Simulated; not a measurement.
How long does CCSD(T) take for AlSiH3OClF?

AlSiH3OClF has 8 atoms, and is taken here with a charge of +1 and with spin multiplicity 2. A run at the CCSD(T)/def2-mTZVPP level (139 basis functions) finished in 4.1 min, on 4 threads of an Arm Neoverse V1.

Neighbour distances include: Al–Cl 2.08 Å, Al–F 1.65 Å, Si–O 1.65 Å, Al–O 1.67 Å. Single point, run with an electronic-structure code. Settings: def2-TZVPD (239 functions); unrestricted. PBE0 took 4.8 min on 1 thread of an AMD EPYC (Zen 3). Result: energy −1168.37905 hartree.

Another geometry was used too. Neighbour distances include: Al–Cl 1.84 Å, Al–F 1.69 Å, Si–O 1.65 Å, Al–O 1.70 Å. The geometry need not be a minimum. Single point, run with an electronic-structure code. Settings: def2-mTZVPP (139 functions); restricted open-shell. CCSD(T) (17 frozen orbitals) took 4.1 min on 4 threads of an Arm Neoverse V1. Result: energy −1167.06891 hartree, correlation energy −0.77664 hartree.

The CCSD(T)/def2-mTZVPP run was launched with:
    dft run in.yaml --threads 4 --pin off --events-out ev --progress --plain --max-ram 10444MiB

Each time is the wall time of a single run on a host shared with other jobs, which makes it rough. The program was a development build of December 2026, and later builds may differ in speed. Unless noted, its times include a search for a lower state from other starts. The results hold for the settings shown, and need not be converged.
